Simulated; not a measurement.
How long does CCSD(T) take for C2H9BO2S?

C2H9BO2S has 15 atoms, and is taken here as neutral and with spin multiplicity 1. A run at the CCSD(T)/def2-TZVPP level (323 basis functions) took 6.5 s, on one NVIDIA H100 GPU and 2 threads of an AMD EPYC 7R13 (Zen 3). Every run below took under five minutes.

Neighbour distances include: C–O 1.41 Å, B–O 1.35 Å, S–H 1.34 Å, C–H 1.09 Å. No bond of normal length joins C2H7BO2 and H2S, which come within 2.29 Å. Single points, run with an electronic-structure code.

Method     Basis                       Energy (hartree)  Correlation energy (hartree)  HOMO–LUMO gap (eV)  Wall time  Hardware                                            Notes
LDA        def2-TZVPP (323 functions)  −651.79191        –                             –                   2.7 s      2 threads, AMD EPYC 7R13 (Zen 3)
PBE-D4     def2-TZVPP (323 functions)  −654.82160        –                             –                   3.9 s      2 threads, AMD EPYC 7R13 (Zen 3)
B97M-V     def2-TZVPP (323 functions)  −655.17203        –                             –                   16 s       2 threads, AMD EPYC 7R13 (Zen 3)
r²SCAN-D4  def2-TZVPP (323 functions)  −655.13739        –                             –                   7.5 s      2 threads, AMD EPYC 7R13 (Zen 3)
HF         STO-3G (43 functions)       −645.35714        –                             –                   0.30 s     2 threads, AMD EPYC 7R13 (Zen 3)
B3LYP-D4   def2-TZVPP (323 functions)  −655.35875        –                             –                   6.0 s      2 threads, AMD EPYC 7R13 (Zen 3)
PBE0-D4    def2-TZVPP (323 functions)  −654.87596        –                             7.60                6.5 s      2 threads, AMD EPYC 7R13 (Zen 3)
ωB97M-V    def2-TZVPP (323 functions)  −655.17258        –                             –                   16 s       2 threads, AMD EPYC 7R13 (Zen 3)
PBE-QIDH   def2-TZVPP (323 functions)  −654.75018        –                             –                   15 s       2 threads, AMD EPYC 7R13 (Zen 3)                    10 frozen orbitals
MP2        def2-QZVPP (625 functions)  −654.33888        −1.19790                      –                   3.5 s      1 × NVIDIA H100 + 2 threads, AMD EPYC 7R13 (Zen 3)  10 frozen orbitals
RPA@PBE    def2-TZVPP (323 functions)  −654.89054        −1.84320                      –                   13 s       2 threads, AMD EPYC 7R13 (Zen 3)                    10 frozen orbitals
CCSD(T)    def2-TZVPP (323 functions)  −654.33592        −1.21921                      –                   6.5 s      1 × NVIDIA H100 + 2 threads, AMD EPYC 7R13 (Zen 3)  10 frozen orbitals

On like hardware and at like settings, ωB97M-V/def2-TZVPP took about 4.0 times as long as PBE-D4/def2-TZVPP, PBE-QIDH/def2-TZVPP about 3.7 times and RPA@PBE/def2-TZVPP about 3.2 times. No ratio to PBE-D4/def2-TZVPP is drawn for MP2/def2-QZVPP or CCSD(T)/def2-TZVPP, since the runs differ in hardware or settings.

Neighbour distances at the start include: C–O 1.40 to 1.41 Å, B–O 1.42 to 1.44 Å, S–H 1.28 to 1.34 Å, C–H 1.09 to 1.10 Å. No bond of normal length joins C2H7BO2 and H2S, which come within 1.39 Å. Geometry optimisation, run with an electronic-structure code. Settings: def2-TZVP (246 functions). PBE0-D4 took 94 s on one NVIDIA H100 GPU and 2 threads of an AMD EPYC 7R13 (Zen 3). Result: energy −654.87259 hartree, dipole 2.62 D.

The CCSD(T)/def2-TZVPP run was launched with:
    dft run in.yaml --threads 2 --pin off --events-out ev --progress --plain --max-ram 20480MiB --backend cuda --devices 0, --max-vram 18GiB

Times are wall-clock times, each measured once on a shared host, where other jobs can slow it. Other jobs may have used the GPU too. The program was a development build of December 2026, and later builds may differ in speed. Unless noted, its times include a search for a lower state from other starts. Results belong to these settings; their convergence is not shown here.
